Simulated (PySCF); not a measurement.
Timings for C6H5BOS: HCTH407 and PBE0

C6H5BOS (SMILES Bc1cc2occc2s1) has 14 atoms, and is taken here as neutral and with spin multiplicity 1. A TDDFT calculation at the PBE0/def2-SVPD level (230 basis functions) finished in 38 s in PySCF, on 1 thread of an Arm Neoverse V2. Every run below took under five minutes.

Neighbour distances include: C–S 1.71 to 1.77 Å, C–O 1.35 Å, C–C 1.36 to 1.41 Å, B–C 1.52 Å. TDDFT calculations with polarisability, computed with PySCF 2.14.0 (with in-house routines). Settings: density fitting.

Method   Basis                      Lowest singlet excitation (eV)  HOMO–LUMO gap (eV)  Wall time  Hardware                         Notes
HCTH407  6-311G** (200 functions)   4.00                            3.00                3.3 min    1 thread, Intel Xeon at 2.5 GHz  6 singlets; Tamm–Dancoff
PBE0     def2-SVPD (230 functions)  4.19                            4.59                38 s       1 thread, Arm Neoverse V2        6 singlets and 2 triplets; also fields on a grid

No cost ratio is given, since the runs differ in hardware and settings. A busy host probably lengthened the run of HCTH407/6-311G**.

Times are wall-clock times, each measured once on a host shared with other jobs, which makes it rough. Results belong to these settings; their convergence is not shown here.
